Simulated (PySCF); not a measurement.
# What M06-L and r²SCAN cost for EuF2

EuF2 has 3 atoms, and is taken here as neutral and with spin multiplicity 1. A run at the r²SCAN level (59 basis functions) finished in 2.1 s in PySCF, on 2 threads of an Arm Neoverse V1, building on an earlier run. Every run below took under ten seconds.

Neighbour distances: Eu–F 2.12 Å. Single points with forces, run with PySCF 2.14.0. Settings: Eu lcecp-0-SVP with ECP53, F def2-SVP (59 functions); density fitting; 7 f electrons in the core, outside the multiplicity; started from an earlier run. Each run used 2 threads of an Arm Neoverse V1.

| Method | Energy (hartree) | HOMO–LUMO gap (eV) | Dipole (D) | Wall time |
| --- | --- | --- | --- | --- |
| M06-L | −229.02253 | 4.72 | 6.37 | 2.2 s |
| r²SCAN | −228.96589 | 4.87 | 6.23 | 2.1 s |

No cost ratio is given, because of a start from an earlier run.

The r²SCAN run was launched with `OMP_NUM_THREADS=2 python run.py`.

Each time is the wall time of a single run on a host shared with other jobs, which makes it rough. Results belong to these settings; their convergence is not shown here.
